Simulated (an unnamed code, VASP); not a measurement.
# What r²SCAN cost for ScRh3P4

The system is a crystal of composition ScRh3P4. A relaxation of cell and atoms at the r²SCAN+rVV10 level (8 atoms, 8×6×2 k mesh) took 3.9 min in the unnamed code, on 4 threads of an Arm Neoverse V1.

Starting cell: 8 atoms, space group Pmm2, edges of 2.905, 3.570 and 11.462 Å, angles of 90°, 14.86 Å³ per atom. Relaxation of cell and atoms, run with the unnamed code. Further output: fields on a grid. Settings: plane waves to 500 eV with PAW; an 8×6×2 k mesh; no spin polarisation. r²SCAN+rVV10 took 3.9 min on 4 threads of an Arm Neoverse V1. Result: relaxed volume 15.22 Å³/atom, no gap.

The cell is the same as at the start above. Single point with forces, stress and fields on a grid, run with VASP 6.6.1. Settings: plane waves to 500 eV with PAW (P, Rh_pv, Sc_sv); a 6×6×2 k mesh; no spin polarisation; PBEsol. Result: no gap, pressure 0.2 GPa, largest force 0.032 eV/Å.

The r²SCAN+rVV10 run was launched with `dft run input.yaml --threads 4 --pin off --max-ram 4608MiB --backend cpu --events-out ev --progress --plain --runs-dir out`.

Each time is the wall time of a single run on a shared host, where other jobs can slow it. The times of the unnamed code are those of a development build of December 2026. Results belong to these settings; their convergence is not shown here.
